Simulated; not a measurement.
Sn2H4F2 at 2 levels of theory: results, times and hardware

Sn2H4F2 has 8 atoms, and is taken here as neutral and with spin multiplicity 1. A run at the r²SCAN-D4/def2-SVP level (100 basis functions) took 1.2 s, on 2 threads of an Intel Xeon Platinum 8488C (Sapphire Rapids). Every run below took under ten seconds.

Neighbour distances: Sn–F 2.10 to 2.32 Å. No bond of normal length joins its 6 pieces, which come within 0.88 Å. Single points, run with an electronic-structure code. Each run used 2 threads of an Intel Xeon Platinum 8488C (Sapphire Rapids).

Method     Basis                     Energy (hartree)  Wall time  Notes
r²SCAN-D4  def2-SVP (100 functions)  −630.53227        1.2 s      no search from other starts; core potential
HF         STO-3G (68 functions)     −12124.59607      1.1 s

No cost ratio is given, since the runs differ in settings.

The r²SCAN-D4/def2-SVP run was launched with:
    dft run input.yaml --threads 2 --pin off --max-ram 4350MiB --events-out events.jsonl --progress --plain --runs-dir runs

Times are wall-clock times, each measured once on a host shared with other jobs, which makes it rough. The program was a development build of December 2026, and later builds may differ in speed. Unless noted, its times include a search for a lower state from other starts. The results hold for the settings shown, and need not be converged.
